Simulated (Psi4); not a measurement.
What SVWN5 and B3LYP cost for CH2BClN

CH2BClN (SMILES N#C[BH2-]Cl) has 6 atoms, and is taken here with a charge of −1 and with spin multiplicity 3, which need not be its ground state. A run at the B3LYP/6-311+G** level (108 basis functions) took 36 s in Psi4, on 1 thread of an Intel Xeon 6975P-C (Granite Rapids). Every run below took under five minutes.

Neighbour distances: B–Cl 1.90 Å, C–N 1.15 Å, B–C 1.55 Å, B–H 1.20 Å. Single points, run with Psi4 1.11. Settings: 6-311+G** (108 functions); unrestricted. Each one ran with 1 thread of an Intel Xeon 6975P-C (Granite Rapids).

Method  Energy (hartree)  Wall time  Notes
SVWN5   −576.50811        23 s       also forces
M06-L   −579.02792        1.7 min
B3LYP   −579.08182        36 s       also forces
M06-2X  −578.98257        56 s
PBE0    −578.75257        40 s       also forces

No ratio to SVWN5 is drawn for the higher levels, since the runs differ in settings. The highest filled level lies above zero in at least one run, where the extra charge is then held only by the finite basis.

The B3LYP run was launched with:
    psi4 -n 1 job.dat job.out

Times are wall-clock times, each measured once on a shared host, where other jobs can slow it. The results hold for the settings shown, and need not be converged.
